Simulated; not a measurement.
# The cost of calculations on CH3F2NSi

CH3F2NSi has 8 atoms, and is taken here as neutral and with spin multiplicity 1. A run at the CCSD(T)/def2-TZVPP level (208 basis functions) needed 51 s, on 4 threads of an Intel Xeon Platinum 8259CL (Cascade Lake).

Neighbour distances: Si–F 1.57 to 1.58 Å, Si–N 1.54 Å, C–N 1.42 Å, C–H 1.10 Å. The geometry need not be a minimum. Single points, computed with an electronic-structure code. Hardware for each run: 4 threads of an Intel Xeon Platinum 8259CL (Cascade Lake).

| Method | Basis | Energy (hartree) | Correlation energy (hartree) | HOMO–LUMO gap (eV) | Wall time | Notes |
| --- | --- | --- | --- | --- | --- | --- |
| LDA | def2-TZVPP (208 functions) | −580.83518 | – | – | 0.85 s |  |
| PBE-D4 | def2-TZVPP (208 functions) | −583.61668 | – | – | 1.4 s |  |
| B97M-V | def2-TZVPP (208 functions) | −583.91274 | – | – | 4.6 s |  |
| r²SCAN-D4 | def2-TZVPP (208 functions) | −583.90838 | – | – | 2.4 s |  |
| B3LYP-D4 | def2-TZVPP (208 functions) | −584.09878 | – | – | 2.2 s |  |
| PBE0-D4 | def2-TZVPP (208 functions) | −583.64556 | – | 5.98 | 2.0 s |  |
| ωB97M-V | def2-TZVPP (208 functions) | −583.96564 | – | – | 4.7 s |  |
| B2PLYP | def2-TZVPP (208 functions) | −583.77145 | – | – | 3.7 s | 9 frozen orbitals |
| MP2 | def2-QZVPP (388 functions) | −583.19115 | −1.06755 | – | 17 s | 9 frozen orbitals |
| RPA@PBE | def2-TZVPP (208 functions) | −583.55491 | −1.51939 | – | 4.7 s | 9 frozen orbitals |
| CCSD(T) | def2-TZVPP (208 functions) | −583.13433 | −1.03459 | – | 51 s | 9 frozen orbitals |

With matching settings and hardware, B2PLYP/def2-TZVPP took about 2.7 times as long as PBE-D4/def2-TZVPP, RPA@PBE/def2-TZVPP about 3.5 times and CCSD(T)/def2-TZVPP about 37 times. No ratio to PBE-D4/def2-TZVPP is drawn for MP2/def2-QZVPP, since the runs differ in settings.

The CCSD(T)/def2-TZVPP run was launched with `dft run in.yaml --threads 4 --pin off --events-out ev --progress --plain --max-ram 9574MiB`.

Times are wall-clock times, each measured once on a host shared with other jobs, which makes it rough. The times of the program are those of a development build of December 2026. Unless noted, its times include a search for a lower state from other starts. Results belong to these settings; their convergence is not shown here.
